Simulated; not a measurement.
TiCo34: results and run times by method

The system is a supercell of composition TiCo34. A run at the r²SCAN level (35 atoms, 2×2×2 k mesh) finished in 5.8 min, on one NVIDIA H100 GPU and 2 threads of an AMD EPYC 7R13 (Zen 3).

Cell: 35 atoms, edges of 7.477, 7.477 and 8.065 Å, angles of 90°, 90° and 120°, 11.16 Å³ per atom. Single points with forces, computed with an electronic-structure code. Settings: a 2×2×2 k mesh; spin-polarised. Hardware for each run: one NVIDIA H100 GPU and 2 threads of an AMD EPYC 7R13 (Zen 3).

Method  Basis                         Gap (eV)  Largest force (eV/Å)  Net moment (μB)  Wall time
LDA     PAW (an earlier set), 420 eV  none      0.209                 50.25            33 s
PBEsol  PAW (an earlier set), 420 eV  none      0.100                 52.15            36 s
r²SCAN  PAW (an earlier set), 500 eV  none      0.471                 56.24            5.8 min

No ratio to LDA is drawn for r²SCAN, since the runs differ in settings.

Times are wall-clock times, each measured once on a shared host, where other jobs can slow it. Other jobs may have used the GPU too. The program was a development build of December 2026, and later builds may differ in speed. With spin, its times can include a search for a lower state. The 2×2×2 mesh is coarse, and a denser one would cost more. Some runs may not have reached the lowest state. Results belong to these settings; their convergence is not shown here.
